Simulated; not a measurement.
# How long does r²SCAN take for LuGdIr2?

The system is a crystal of composition LuGdIr2. A relaxation of cell and atoms at the r²SCAN level (4 atoms, 12×12×12 k mesh) took 11 min, on 1 thread of an Arm Neoverse V1.

Starting cell: 4 atoms, space group Fm-3m, edges of 4.800 Å, angles of 60°, 19.54 Å³ per atom. Relaxations of cell and atoms, computed with an electronic-structure code. Further output: populations. Settings: a 12×12×12 k mesh; spin-polarised.
- PBE (plane waves to 420 eV with PAW): 4.3 min on 1 thread of an Intel Xeon Platinum 8259CL (Cascade Lake); relaxed volume 19.87 Å³/atom, no gap, net moment 6.89 μB
- r²SCAN (plane waves to 500 eV with PAW): 11 min on 1 thread of an Arm Neoverse V1; relaxed volume 19.56 Å³/atom, no gap, net moment 6.77 μB

No ratio is drawn from the two times, since the runs differ in hardware and settings.

The r²SCAN run was launched with `dft run input.yaml --threads 1 --pin off --max-ram 2560MiB --backend cpu --events-out ev --progress --plain --runs-dir out`.

Each time is the wall time of a single run on a shared host, where other jobs can slow it. The program was a development build of December 2026, and later builds may differ in speed. With spin, its times can include a search for a lower state. Some runs may not have reached the lowest state. The results hold for the settings shown, and need not be converged.
